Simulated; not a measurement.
# Timings for Zn31SbSe32: r²SCAN and HSE06

The system is a supercell of composition Zn31SbSe32 with a charge of +3 per cell. A run at the HSE06 level (64 atoms, 1×1×1 shifted k mesh) finished in 44 s, on one NVIDIA GB200 GPU and 8 threads of an Arm Neoverse V2. Every run below took under a minute.

Cell: 64 atoms, edges of 11.267 Å, angles of 90°, 22.35 Å³ per atom. Single points with forces, populations and analysis of states, run with an electronic-structure code. Settings: a 1×1×1 shifted k mesh; no spin polarisation; symmetry off. Hardware for each run: one NVIDIA GB200 GPU and 8 threads of an Arm Neoverse V2.

| Method | Basis | Gap (eV) | Largest force (eV/Å) | Wall time |
| --- | --- | --- | --- | --- |
| r²SCAN | PAW, 500 eV | 0.62 | 0.193 | 5.2 s |
| HSE06 | PAW, 420 eV | 1.18 | 0.456 | 44 s |

No cost ratio is given, since the runs differ in settings.

The HSE06 run was launched with `dft run in.yaml --threads 8 --pin off --max-ram 118750MiB --runs-dir r --events-out ev --progress --plain --backend cuda --devices 0, --max-vram 170GiB`.

Times are wall-clock times, each measured once on a host shared with other jobs, which makes it rough. Other jobs may have used the GPU too. The times of the program are those of a development build of December 2026. Gaps lie between the cell's highest filled and lowest empty level on the k mesh. Results belong to these settings; their convergence is not shown here.
